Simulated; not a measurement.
# How long does PBE0 take for CH5AlO3?

CH5AlO3 (SMILES C[O][Al]([OH])[OH]) has 10 atoms, and is taken here as neutral and with spin multiplicity 3, which need not be its ground state. A run at the PBE0/def2-TZVPD level (245 basis functions) took 44 s, on 2 threads of an Arm Neoverse V2.

Neighbour distances: Al–O 1.69 to 1.70 Å, C–O 1.39 Å, O–H 0.96 Å, C–H 1.11 Å. Single point, computed with an electronic-structure code. Settings: def2-TZVPD (245 functions); unrestricted. PBE0 took 44 s on 2 threads of an Arm Neoverse V2. Result: energy −508.87763 hartree.

Another geometry was used too. Neighbour distances: Al–O 1.66 Å, C–O 1.40 Å, O–H 0.95 Å, C–H 1.09 Å. Single point, run with an electronic-structure code. Settings: def2-SVP (99 functions); unrestricted; no search from other starts. r²SCAN-D4 took 4.5 s on 2 threads of an Arm Neoverse V2. Result: energy −508.69130 hartree.

The PBE0/def2-TZVPD run was launched with `dft run input.yaml --threads 2 --pin off --max-ram 5220MiB --events-out events.jsonl --progress --plain --runs-dir runs`.

Times are wall-clock times, each measured once on a shared host, where other jobs can slow it. The program was a development build of December 2026, and later builds may differ in speed. Unless noted, its times include a search for a lower state from other starts. The results hold for the settings shown, and need not be converged.
